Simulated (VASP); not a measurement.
How long does r²SCAN take for BeFe3?

The system is a crystal of composition BeFe3. A run at the r²SCAN level (4 atoms, 16×16×6 k mesh) needed 29 min in VASP, with 1 MPI rank on an Intel Xeon.

Cell: 4 atoms, space group Cmmm, edges of 2.434, 2.434 and 7.359 Å, angles of 90°, 90° and 101.3°, 10.69 Å³ per atom. Single points with forces, stress and populations, computed with VASP 6.6.1. Settings: spin-polarised. Each run used 1 MPI rank on an Intel Xeon.

Method  Basis                 k mesh   Gap (eV)  Pressure (GPa)  Largest force (eV/Å)  Net moment (μB)  Wall time  Notes
PBEsol  PAW (Be, Fe), 600 eV  11×11×4  none      −9.7            0.120                 6.54             4.1 min    also fields on a grid
r²SCAN  PAW (Be, Fe), 660 eV  16×16×6  none      −0.2            0.016                 7.40             29 min

No ratio is drawn from the two times, since the runs differ in settings. The time of r²SCAN includes a first step with PBE, which took 7.3 min.

Each step of the r²SCAN run was launched with:
    mpirun -np 1 vasp_std > vasp.out

Each time is the wall time of a single run on a host shared with other jobs, which makes it rough. Results belong to these settings; their convergence is not shown here.
